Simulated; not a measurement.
# The cost of calculations on KSiCPO7

The system is a periodic cell of composition KSiCPO7. A run at the r²SCAN level (22 atoms, 5×4×3 k mesh) took 3.9 min, on 1 thread of an Arm Neoverse V1. Every run below took under five minutes.

Cell: 22 atoms, space group P2_1, edges of 5.097, 6.009 and 10.111 Å, angles of 90°, 91.2° and 90°, 14.07 Å³ per atom. Single points with forces, stress, populations and field gradients, computed with an electronic-structure code. Settings: a 5×4×3 k mesh; no spin polarisation. Each one ran with 1 thread of an Arm Neoverse V1.
- LDA (plane waves to 420 eV with PAW): 2.3 min; gap 5.01 eV, pressure −6.6 GPa, largest force 1.534 eV/Å
- PBE (plane waves to 420 eV with PAW; also fields on a grid): 2.6 min; gap 5.20 eV, pressure 0.0 GPa, largest force 0.782 eV/Å
- r²SCAN (plane waves to 500 eV with PAW): 3.9 min; gap 5.87 eV, pressure −4.5 GPa, largest force 1.503 eV/Å

No ratio to PBE is drawn for r²SCAN, since the runs differ in settings. The forces show that the atoms are well away from equilibrium.

The r²SCAN run was launched with `dft run input.yaml --threads 1 --pin off --max-ram 2560MiB --backend cpu --events-out ev --progress --plain --runs-dir out`.

Each time is the wall time of a single run on a shared host, where other jobs can slow it. The times of the program are those of a development build of December 2026. Gaps are read on the k mesh, which can miss the band edges. Results belong to these settings; their convergence is not shown here.
